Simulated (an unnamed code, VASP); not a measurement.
# How long does HSE06 take for Na4BeAlSi4O12Cl?

The system is a periodic cell of composition Na4BeAlSi4O12Cl. A run at the HSE06 level (23 atoms, 2×2×2 k mesh) took 5.2 min in the unnamed code, on 6 threads of an Arm Neoverse N1.

Cell: 23 atoms, space group I-4, edges of 7.539 Å, angles of 110.2°, 110.2° and 107.9°, 14.33 Å³ per atom. Single points with forces, stress, DOS, Bader charges, populations and fields on a grid, computed with the unnamed code. Settings: no spin polarisation. Each run used 6 threads of an Arm Neoverse N1.

| Method | Basis | k mesh | Gap (eV) | Pressure (GPa) | Largest force (eV/Å) | Wall time | Notes |
| --- | --- | --- | --- | --- | --- | --- | --- |
| r²SCAN | PAW (an earlier set), 500 eV | 4×4×4 | 5.35 | 0.0 | 0.010 | 3.7 min | also bands on a path |
| HSE06 | PAW (an earlier set), 420 eV | 2×2×2 | 6.45 | 0.2 | 0.082 | 5.2 min | also bands on a path |
| PBE0 | PAW (an earlier set), 420 eV | 2×2×2 | 7.21 | 0.1 | 0.091 | 2.1 min |  |

No ratio to r²SCAN is drawn for HSE06 or PBE0, since the runs differ in settings.

Another cell: 23 atoms, space group I-4, edges of 7.550 Å, angles of 110.2°, 110.2° and 108°, 14.40 Å³ per atom. Single points with forces and stress, computed with VASP 6.6.1. Settings: no spin polarisation.

| Method | Basis | k mesh | Gap (eV) | Pressure (GPa) | Largest force (eV/Å) | Notes |
| --- | --- | --- | --- | --- | --- | --- |
| PBE | PAW (Al, Be, Cl, Na_pv, O, Si), 600 eV | 3×3×3 | 4.77 | 1.7 | 0.058 |  |
| r²SCAN | PAW (Al, Be, Cl, Na_pv, O, Si), 580 eV | 4×4×4 | 5.32 | −2.0 | 0.346 | also field gradients |

Starting cell: 23 atoms, space group I-4, edges of 7.550 Å, angles of 110.2°, 110.2° and 108°, 14.40 Å³ per atom. Relaxation of cell and atoms, computed with the unnamed code. Settings: plane waves to 500 eV with PAW (an earlier set); a 4×4×4 k mesh; no spin polarisation. r²SCAN took 3.1 min on 6 threads of an Arm Neoverse N1. Result: relaxed volume 14.33 Å³/atom, gap 5.35 eV.

The HSE06 run was launched with `dft run input.yaml --threads 6 --pin off --max-ram 14336MiB --backend cpu --events-out ev --progress --plain --runs-dir out`.

Times are wall-clock times, each measured once on a shared host, where other jobs can slow it. The unnamed code was a development build of December 2026, and later builds may differ in speed. Gaps are read on the k mesh, which can miss the band edges. The results hold for the settings shown, and need not be converged.
